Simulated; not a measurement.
The cost of calculations on LiB31As32

The system is a supercell of composition LiB31As32. A run at the HSE06 level (64 atoms, 1×1×1 shifted k mesh) finished in 32 s, on one NVIDIA GB200 GPU and 8 threads of an Arm Neoverse V2. Every run below took under a minute.

Cell: 64 atoms, edges of 9.536 Å, angles of 90°, 13.55 Å³ per atom. Single point with forces, populations and analysis of states, computed with an electronic-structure code. Settings: plane waves to 420 eV with PAW; a 1×1×1 shifted k mesh; spin-polarised; symmetry off. HSE06 took 32 s on one NVIDIA GB200 GPU and 8 threads of an Arm Neoverse V2. Result: largest force 0.193 eV/Å.

At one k point in this cell, the results of HSE06 may be off.

Starting cell: 64 atoms, edges of 9.536 Å, angles of 90°, 13.55 Å³ per atom. Its atoms' positions may differ from those above. Relaxation of the atoms, run with an electronic-structure code. Further output: populations. Settings: plane waves to 420 eV with PAW; a 1×1×1 shifted k mesh; no spin polarisation; symmetry off. PBEsol took 5.4 s on one NVIDIA GB200 GPU and 8 threads of an Arm Neoverse V2. Result: gap 0.16 eV.

The HSE06 run was launched with:
    dft run in.yaml --threads 8 --pin off --max-ram 118750MiB --runs-dir r --events-out ev --progress --plain --backend cuda --devices 0, --max-vram 170GiB

Each time is the wall time of a single run on a host shared with other jobs, which makes it rough. Other jobs may have used the GPU too. The times of the program are those of a development build of December 2026. With spin, its times can include a search for a lower state. Gaps lie between the cell's highest filled and lowest empty level on the k mesh. The results hold for the settings shown, and need not be converged.
